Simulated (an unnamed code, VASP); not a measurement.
What PBE and HSE06 cost for PtS

The system is a crystal of composition PtS. A relaxation of cell and atoms at the HSE06 level (4 atoms, 4×4×4 k mesh) took 51 s in the unnamed code, on one NVIDIA H100 GPU and 2 threads of an AMD EPYC 7R13 (Zen 3).

Starting cell: 4 atoms, space group P4_2/mmc, edges of 3.494, 3.494 and 6.116 Å, angles of 90°, 18.67 Å³ per atom. Relaxations of cell and atoms, computed with the unnamed code. Settings: no spin polarisation.

Method   Basis                         k mesh  Relaxed volume (Å³/atom)  Gap (eV)  Wall time  Hardware                                                 Notes
PBE-D4   PAW, 420 eV                   8×8×5   18.46                     0.49      14 s       1 thread, Intel Xeon at 2.3 GHz
RPBE-D4  PAW, 420 eV                   8×8×5   18.16                     0.52      16 s       1 thread, Intel Xeon at 2.3 GHz
r²SCAN   PAW (an earlier set), 500 eV  8×8×6   18.67                     0.78      18 s       2 threads, Intel Xeon Platinum 8559C (Emerald Rapids)    also fields on a grid
HSE06    PAW, 420 eV                   4×4×4   18.68                     1.73      51 s       1 × NVIDIA H100 + 2 threads, AMD EPYC 7R13 (Zen 3)
PBE0     PAW, 420 eV                   4×4×2   18.73                     2.46      3.8 min    2 threads, Intel Xeon at 2.5 GHz (Skylake/Cascade Lake)  also fields on a grid

No ratio to PBE-D4 is drawn for r²SCAN, HSE06 or PBE0, since the runs differ in hardware and settings.

The cell is the same as at the start above. Single points with forces and stress, run with VASP 6.6.1. Settings: no spin polarisation.

Method  Basis                k mesh  Gap (eV)  Pressure (GPa)  Hardware                                          Notes
PBEsol  PAW (Pt, S), 520 eV  8×8×6   0.35      −3.1            1 MPI rank, Intel Xeon 6975P-C (Granite Rapids)   also bands on a path
r²SCAN  PAW (Pt, S), 520 eV  8×8×6   0.69      −0.1            1 MPI rank, Intel Xeon 6975P-C (Granite Rapids)   also bands on a path
HF      PAW (Pt, S), 400 eV  4×4×3   8.44      9.6             1 MPI rank, Intel Xeon Platinum 8375C (Ice Lake)
PBE0    PAW (Pt, S), 400 eV  4×4×3   2.47      −1.0            1 MPI rank, Intel Xeon Platinum 8375C (Ice Lake)

The gap is 0.34 eV wider with r²SCAN than with PBEsol.

Each step of the PBE0 (VASP) run was launched with:
    mpirun -np 1 vasp_std > vasp.out

Times are wall-clock times, each measured once on a shared host, where other jobs can slow it. Other jobs may have used the GPU too. The times of the unnamed code are those of a development build of December 2026. Gaps are read on the k mesh, which can miss the band edges. The results hold for the settings shown, and need not be converged.
